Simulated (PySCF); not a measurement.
# Timings for C6H11NO: OPBE, PBE0 and more

C6H11NO (SMILES C=NC(=O)CCCC) has 19 atoms, and is taken here as neutral and with spin multiplicity 1. An NMR calculation at the PBE0/pcSseg-1 level (191 basis functions) finished in 83 s in PySCF, on 1 thread of an Intel Xeon at 2.5 GHz. Every run below took under five minutes.

Neighbour distances: C–O 1.21 Å, C–N 1.25 to 1.36 Å, C–C 1.52 to 1.53 Å, C–H 1.08 to 1.09 Å. NMR calculations, run with PySCF 2.14.0 (with in-house routines). Settings: density fitting.
- OPBE (6-311G**, 210 functions): 2.4 min on 1 thread of an Intel Xeon at 2.5 GHz; mean C shielding 121.5 ppm, mean H shielding 29.34 ppm, HOMO–LUMO gap 3.59 eV
- PW91 (def2-SVPD, 251 functions): 52 s on 1 thread of an AMD EPYC 7R13 (Zen 3); mean C shielding 120.1 ppm, mean H shielding 29.11 ppm, HOMO–LUMO gap 3.55 eV
- PBE0 (pcSseg-1, 191 functions; also field gradients): 83 s on 1 thread of an Intel Xeon at 2.5 GHz; mean C shielding 112.7 ppm, mean H shielding 29.13 ppm, HOMO–LUMO gap 6.22 eV

No ratio to OPBE/6-311G** is drawn for PBE0/pcSseg-1, since the runs differ in settings.

Each time is the wall time of a single run on a shared host, where other jobs can slow it. The results hold for the settings shown, and need not be converged.
